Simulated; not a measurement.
# C4Ru: results and run times by method

C4Ru has 5 atoms, and is taken here with a charge of +1 and with spin multiplicity 2. A run at the PBE0-D4/def2-TZVP level (164 basis functions) took 10 s, on 4 threads of an Arm Neoverse V1.

Neighbour distances: Ru–C 1.81 to 2.07 Å, C–C 1.39 to 1.57 Å. Single points, computed with an electronic-structure code. Settings: def2-TZVP (164 functions); unrestricted; no search from other starts; core potential. Hardware for each run: 4 threads of an Arm Neoverse V1.

| Method | Energy (hartree) | Wall time | Notes |
| --- | --- | --- | --- |
| PBE-D4 | −246.65673 | 3.2 s | started from an earlier run |
| r²SCAN-D4 | −246.75191 | 8.0 s | started from an earlier run |
| PBE0-D4 | −246.58219 | 10 s |  |

No ratio to PBE-D4 is drawn for r²SCAN-D4 or PBE0-D4, because of different settings or a start from an earlier run. ⟨S²⟩ of the unrestricted determinant reaches 0.92, against 0.75 for a pure spin state.

The PBE0-D4 run was launched with `dft run in.yaml --threads 4 --pin off --events-out ev --progress --plain --max-ram 4787MiB`.

Each time is the wall time of a single run on a host shared with other jobs, which makes it rough. The program was a development build of December 2026, and later builds may differ in speed. Results belong to these settings; their convergence is not shown here.
